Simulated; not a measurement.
# Timings for SnGeH4O: HF and r²SCAN

SnGeH4O (SMILES [OH+]1[GeH2][SnH-]1) has 7 atoms, and is taken here as neutral and with spin multiplicity 1. A run at the r²SCAN-D4/def2-SVP level (92 basis functions) finished in 1.5 s, on 2 threads of an Intel Xeon Platinum 8259CL (Cascade Lake). Every run below took under ten seconds.

Neighbour distances include: Sn–Ge 2.63 Å, Sn–O 2.29 Å, Ge–O 2.04 Å, Sn–H 1.80 Å. Single points, run with an electronic-structure code. Hardware for each run: 2 threads of an Intel Xeon Platinum 8259CL (Cascade Lake).

| Method | Basis | Energy (hartree) | HOMO–LUMO gap (eV) | Wall time | Notes |
| --- | --- | --- | --- | --- | --- |
| r²SCAN-D4 | def2-SVP (92 functions) | −2368.63899 | 3.69 | 1.5 s | no search from other starts; core potential |
| HF | STO-3G (54 functions) | −8091.17497 | – | 0.79 s |  |

No cost ratio is given, since the runs differ in settings.

The r²SCAN-D4/def2-SVP run was launched with `dft run input.yaml --threads 2 --pin off --max-ram 4350MiB --events-out events.jsonl --progress --plain --runs-dir runs`.

Times are wall-clock times, each measured once on a host shared with other jobs, which makes it rough. The program was a development build of December 2026, and later builds may differ in speed. Unless noted, its times include a search for a lower state from other starts. The results hold for the settings shown, and need not be converged.
